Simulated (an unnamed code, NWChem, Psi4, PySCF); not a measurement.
The cost of calculations on CHI3

CHI3 (SMILES IC(I)I) has 5 atoms, and is taken here as neutral and with spin multiplicity 1. A run at the CCSD(T)/def2-SVP level (97 basis functions) needed 85 s in the unnamed code, on 1 thread of an Arm Neoverse V1.

Neighbour distances: C–I 2.13 Å, C–H 1.08 Å. Single points, run with the unnamed code. Settings: def2-SVP (97 functions); core potential. Each one ran with 1 thread of an Arm Neoverse V1.

Method   Energy (hartree)  Correlation energy (hartree)  HOMO–LUMO gap (eV)  Wall time  Notes
PBE      −931.66764        –                             2.66                12 s
revPBE   −931.86506        –                             2.69                12 s
r²SCAN   −932.07571        –                             3.00                26 s
HF       −928.33474        –                             10.44               6.3 s
HSE06    −931.73868        –                             3.83                17 s
PBE0     −931.74513        –                             4.60                16 s
r²SCAN0  −931.99272        –                             4.79                32 s
B2PLYP   −930.86088        –                             –                   23 s       13 frozen orbitals
MP2      −928.84036        −0.50563                      –                   8.1 s      13 frozen orbitals
RPA@PBE  −929.07155        −0.77233                      –                   26 s       13 frozen orbitals
CCSD(T)  −928.87918        −0.54445                      –                   85 s       13 frozen orbitals

At the same numerical settings on the same kind of machine, r²SCAN took about 2.2 times as long as PBE, and PBE0 about 1.3 times. No ratio to PBE is drawn for some of the others, because of different settings or possibly different loads on the hosts. MP2 gives 93 % of the correlation energy of CCSD(T).

The geometry is the same as above. Single points, computed with Psi4 1.11. Settings: def2-SVP (97 functions); core potential.

Method  Energy (hartree)  Correlation energy (hartree)  HOMO–LUMO gap (eV)  Dipole (D)  Hardware                                             Notes
SVWN5   −930.17488        –                             2.62                0.62        1 thread, Intel Xeon 6975P-C (Granite Rapids)        also forces
TPSS    −931.42860        –                             2.80                0.60        1 thread, Intel Xeon 6975P-C (Granite Rapids)        also forces
HF      −928.33474        –                             10.44               0.66        1 thread, Intel Xeon 6975P-C (Granite Rapids)        also forces
BHLYP   −931.57202        –                             6.49                0.62        1 thread, Intel Xeon 6975P-C (Granite Rapids)        also forces
B2PLYP  −930.86089        –                             –                   –           1 thread, Intel Xeon Platinum 8375C (Ice Lake)       13 frozen orbitals; density fitting for correlation
MP2     −928.84036        −0.50563                      –                   –           1 thread, Intel Xeon 6975P-C (Granite Rapids)        13 frozen orbitals
MP3     −928.85456        −0.51982                      –                   –           1 thread, Intel Xeon Platinum 8259CL (Cascade Lake)  13 frozen orbitals
CCSD    −928.86222        −0.52748                      –                   –           1 thread, Intel Xeon 6975P-C (Granite Rapids)        13 frozen orbitals

MP2 gives 96 % of the correlation energy of CCSD.

The geometry is the same as above. Single points with forces, computed with NWChem 7.3.0. Settings: def2-SVP (97 functions); core potential. Each one ran with 1 thread of an AMD EPYC 7R43 (Zen 3).

Method  Energy (hartree)  Correlation energy (hartree)  HOMO–LUMO gap (eV)  Dipole (D)  Notes
PBE     −931.66764        –                             2.66                0.58
HF      −928.33474        –                             –                   0.66
PBE0    −931.74513        –                             4.60                0.60
MP2     −928.84036        −0.50563                      –                   –           13 frozen orbitals

The geometry is the same as above. Single points, computed with PySCF 2.14.0. Each one ran with 1 thread of an Intel Xeon at 2.5 GHz (Skylake/Cascade Lake).

Method  Basis                      Energy (hartree)  Correlation energy (hartree)  HOMO–LUMO gap (eV)  Dipole (D)  Notes
HF      def2-SVP (97 functions)    −928.33474        –                             10.44               0.66        core potential; also forces
PBE0    def2-SVP (97 functions)    −931.74513        –                             4.60                0.60        core potential; also forces
B2PLYP  def2-TZVP (187 functions)  −931.29344        –                             –                   –           13 frozen orbitals; core potential
MP2     STO-3G (87 functions)      −20590.13945      −0.09440                      –                   –           55 frozen orbitals; also forces
CCSD    STO-3G (87 functions)      −20590.15457      −0.10952                      –                   –           55 frozen orbitals

MP2/STO-3G gives 86 % of the correlation energy of CCSD/STO-3G.

The CCSD(T)/def2-SVP run was launched with:
    dft run input.yaml --threads 1 --pin off --max-ram 3480MiB --events-out events.jsonl --progress --plain --runs-dir runs

Times are wall-clock times, each measured once on a shared host, where other jobs can slow it. The times of the unnamed code are those of a development build of December 2026. Unless noted, its times include a search for a lower state from other starts. The results hold for the settings shown, and need not be converged.
